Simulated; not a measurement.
# C12H10O4S2: results and run times by method

C12H10O4S2 (SMILES c1sc(-c2scc3c2OCCO3)c2c1OCCO2) has 28 atoms, and is taken here as neutral and with spin multiplicity 1. A run at the CCSD(T)/def2-SVP level (310 basis functions) finished in 47 s, on one NVIDIA H100 GPU and 2 threads of an AMD EPYC 7R13 (Zen 3), building on an earlier run.

Neighbour distances: C–S 1.73 to 1.76 Å, C–O 1.36 to 1.43 Å, C–C 1.38 to 1.52 Å, C–H 1.09 to 1.12 Å. Single points, run with an electronic-structure code. Settings: no search from other starts; started from an earlier run. Each one ran with one NVIDIA H100 GPU and 2 threads of an AMD EPYC 7R13 (Zen 3).

| Method | Basis | Energy (hartree) | Correlation energy (hartree) | HOMO–LUMO gap (eV) | Dipole (D) | Wall time | Notes |
| --- | --- | --- | --- | --- | --- | --- | --- |
| PBE-D4 | def2-TZVP (630 functions) | −1559.65268 | – | 2.93 | – | 8.0 s | density fitting |
| B97M-V | def2-TZVP (630 functions) | −1560.56673 | – | 3.21 | – | 9.0 s | density fitting |
| r²SCAN-D4 | def2-TZVP (630 functions) | −1560.39060 | – | 3.15 | 4.31 | 11 s | density fitting; also forces |
| B3LYP-D4 | def2-TZVP (630 functions) | −1560.91687 | – | 4.22 | 4.09 | 8.0 s | density fitting; also forces |
| PBE0-D4 | def2-TZVP (630 functions) | −1559.73210 | – | 4.58 | – | 8.0 s | density fitting |
| PBE-QIDH | def2-TZVP (630 functions) | −1559.38971 | – | – | – | 7.5 s | 26 frozen orbitals; density fitting |
| MP2 | def2-TZVP (630 functions) | −1558.11693 | −3.15466 | – | – | 11 s | 26 frozen orbitals |
| RPA@PBE | def2-TZVP (630 functions) | −1559.64539 | −4.88506 | – | – | 14 s | 26 frozen orbitals |
| CCSD(T) | def2-SVP (310 functions) | −1556.57359 | −2.75684 | – | – | 47 s | 26 frozen orbitals |

No ratio to PBE-D4/def2-TZVP is drawn for the higher levels, because of different settings or a start from an earlier run.

The CCSD(T)/def2-SVP run was launched with `dft run in.yaml --threads 2 --pin off --events-out ev --progress --plain --max-ram 32768MiB --backend cuda --devices 0, --max-vram 18GiB`.

Times are wall-clock times, each measured once on a host shared with other jobs, which makes it rough. Other jobs may have used the GPU too. The program was a development build of December 2026, and later builds may differ in speed. The results hold for the settings shown, and need not be converged.
